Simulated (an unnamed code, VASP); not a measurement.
# RbAg3Se2 at 2 levels of theory: results, times and hardware

The system is a crystal of composition RbAg3Se2. A relaxation of cell and atoms at the r²SCAN+rVV10 level (6 atoms, 6×6×6 k mesh) took 44 min in VASP, with 1 MPI rank on an Intel Xeon.

Starting cell: 6 atoms, space group P6/mmm, edges of 6.382, 6.382 and 4.040 Å, angles of 90°, 90° and 120°, 23.75 Å³ per atom. Relaxation of cell and atoms, computed with VASP 6.6.1. Settings: plane waves to 550 eV with PAW (Ag, Rb_sv, Se); a 6×6×6 k mesh; no spin polarisation. r²SCAN+rVV10 took 44 min with 1 MPI rank on an Intel Xeon. Result: relaxed volume 24.54 Å³/atom, no gap.

The time of r²SCAN+rVV10 includes a first relaxation with PBE, which took 9.9 min.

Starting cell: 6 atoms, space group P6/mmm, edges of 5.502, 5.502 and 7.539 Å, angles of 90°, 90° and 120°, 32.94 Å³ per atom. Relaxation of cell and atoms, computed with the unnamed code. Settings: plane waves to 420 eV with PAW; a 3×3×2 k mesh; no spin polarisation. PBE result: relaxed volume 45.81 Å³/atom, no gap.

Each step of the r²SCAN+rVV10 run was launched with `mpirun -np 1 vasp_std > vasp.out`.

Each time is the wall time of a single run on a host shared with other jobs, which makes it rough. The unnamed code was a development build of December 2026. The results hold for the settings shown, and need not be converged.
